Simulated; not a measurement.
What r²SCAN and CCSD(T) cost for C5H4BNS

C5H4BNS (SMILES Bc1ncsc1C#C) has 12 atoms, and is taken here as neutral and with spin multiplicity 1. A run at the CCSD(T)/def2-SVP level (136 basis functions) finished in 77 s, on 2 threads of an AMD EPYC (Zen 3).

Neighbour distances include: C–S 1.73 to 1.74 Å, C–N 1.29 to 1.38 Å, C–C 1.21 to 1.41 Å, B–C 1.54 Å. Single points, computed with an electronic-structure code. Hardware for each run: 2 threads of an AMD EPYC (Zen 3).

Method   Basis                       Energy (hartree)  Correlation energy (hartree)  Wall time  Notes
MP2      def2-TZVPP (315 functions)  −669.57831        −1.23444                      33 s       12 frozen orbitals
CCSD(T)  def2-SVP (136 functions)    −668.99709        −1.09717                      77 s       12 frozen orbitals

No ratio is drawn from the two times, since the runs differ in settings.

Another geometry was used too. Neighbour distances include: C–S 1.73 to 1.75 Å, C–N 1.27 to 1.37 Å, C–C 1.20 to 1.40 Å, B–C 1.53 Å. Single point, run with an electronic-structure code. Settings: def2-SVP (136 functions); no search from other starts. r²SCAN-D4 took 7.5 s on 2 threads of an AMD EPYC (Zen 3). Result: energy −670.11992 hartree, HOMO–LUMO gap 3.39 eV.

The CCSD(T)/def2-SVP run was launched with:
    dft run input.yaml --threads 2 --pin off --max-ram 5220MiB --events-out events.jsonl --progress --plain --runs-dir runs

Times are wall-clock times, each measured once on a shared host, where other jobs can slow it. The times of the program are those of a development build of December 2026. Unless noted, its times include a search for a lower state from other starts. The results hold for the settings shown, and need not be converged.
